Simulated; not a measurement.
# C2H2FZn: results and run times by method

C2H2FZn (SMILES FC=[C][ZnH]) has 6 atoms, and is taken here as neutral and with spin multiplicity 2. A run at the r²SCAN-D4/def2-SVP level (83 basis functions) finished in 3.3 s, on 1 thread of an Intel Xeon 6975P-C (Granite Rapids). Every run below took under ten seconds.

Neighbour distances include: Zn–C 1.95 Å, C–F 1.44 Å, C–C 1.29 Å, Zn–H 1.50 Å. Single points, run with an electronic-structure code. Settings: unrestricted. Hardware for each run: 1 thread of an Intel Xeon 6975P-C (Granite Rapids).
- r²SCAN-D4 (def2-SVP, 83 functions; no search from other starts): 3.3 s; energy −1956.01763 hartree
- HF (STO-3G, 35 functions): 4.5 s; energy −1931.26687 hartree

No cost ratio is given, since the runs differ in settings. ⟨S²⟩ of the unrestricted determinant reaches 2.71, against 0.75 for a pure spin state.

The r²SCAN-D4/def2-SVP run was launched with `dft run input.yaml --threads 1 --pin off --max-ram 2610MiB --events-out events.jsonl --progress --plain --runs-dir runs`.

Each time is the wall time of a single run on a shared host, where other jobs can slow it. The times of the program are those of a development build of December 2026. Unless noted, its times include a search for a lower state from other starts. Results belong to these settings; their convergence is not shown here.
